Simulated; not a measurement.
# HS3 at 6 levels of theory: results, times and hardware

HS3 has 4 atoms, and is taken here as neutral and with spin multiplicity 2. A run at the CCSD(T)/def2-TZVPP level (140 basis functions) finished in 51 s, on 2 threads of an Intel Xeon Platinum 8259CL (Cascade Lake).

Neighbour distances: S–S 1.93 Å, S–H 1.36 Å. Single points, run with an electronic-structure code. Settings: def2-TZVPP (140 functions); unrestricted. Each run used 2 threads of an Intel Xeon Platinum 8259CL (Cascade Lake).
- PBE-D4: 4.6 s; energy −1194.67064 hartree
- r²SCAN-D4: 5.0 s; energy −1195.08979 hartree
- B3LYP-D4: 4.6 s; energy −1195.22109 hartree
- PBE0-D4: 5.0 s; energy −1194.75261 hartree
- ωB97M-V: 16 s; energy −1195.08909 hartree
- CCSD(T) (15 frozen orbitals): 51 s; energy −1193.73088 hartree, correlation energy −0.58911 hartree

No ratio to PBE-D4 is drawn for the higher levels, because of different settings or searches for a lower state. The T1 diagnostic reaches 0.053, so coupled cluster is less dependable here than usual.

The CCSD(T) run was launched with `dft run in.yaml --threads 2 --pin off --events-out ev --progress --plain --max-ram 4352MiB`.

Times are wall-clock times, each measured once on a host shared with other jobs, which makes it rough. The times of the program are those of a development build of December 2026. Unless noted, its times include a search for a lower state from other starts. The results hold for the settings shown, and need not be converged.
